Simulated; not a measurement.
How long does CCSD(T) take for CH4MgOSi?

CH4MgOSi has 8 atoms, and is taken here as neutral and with spin multiplicity 1. A run at the CCSD(T)/def2-TZVPP level (192 basis functions) needed 38 s, on 8 threads of an Arm Neoverse N1. Every run below took under a minute.

Neighbour distances include: Mg–Si 2.48 Å, Si–O 1.63 Å, Mg–O 2.52 Å, Mg–C 2.11 Å. The geometry need not be a minimum. Single points, computed with an electronic-structure code. Settings: def2-TZVPP (192 functions). Each run used 8 threads of an Arm Neoverse N1.

Method     Energy (hartree)  Correlation energy (hartree)  HOMO–LUMO gap (eV)  Dipole (D)  Wall time  Notes
PBE-D4     −604.90495        –                             –                   3.89        1.6 s      also forces
r²SCAN-D4  −605.18921        –                             –                   4.21        3.2 s      also forces
BHLYP-D4   −605.23918        –                             –                   5.27        2.3 s      also forces
PBE0-D4    −604.94801        –                             3.92                4.58        2.2 s      also forces
ωB97M-V    −605.21944        –                             –                   5.07        6.5 s      also forces
CCSD(T)    −604.37374        −0.79768                      –                   –           38 s       8 frozen orbitals

With matching settings and hardware, r²SCAN-D4 took about 2.0 times as long as PBE-D4, and ωB97M-V about 4.1 times. No ratio to PBE-D4 is drawn for CCSD(T), since the runs differ in settings.

The CCSD(T) run was launched with:
    dft run in.yaml --threads 8 --pin off --events-out ev --progress --plain --max-ram 10444MiB

Times are wall-clock times, each measured once on a host shared with other jobs, which makes it rough. The program was a development build of December 2026, and later builds may differ in speed. Unless noted, its times include a search for a lower state from other starts. The results hold for the settings shown, and need not be converged.
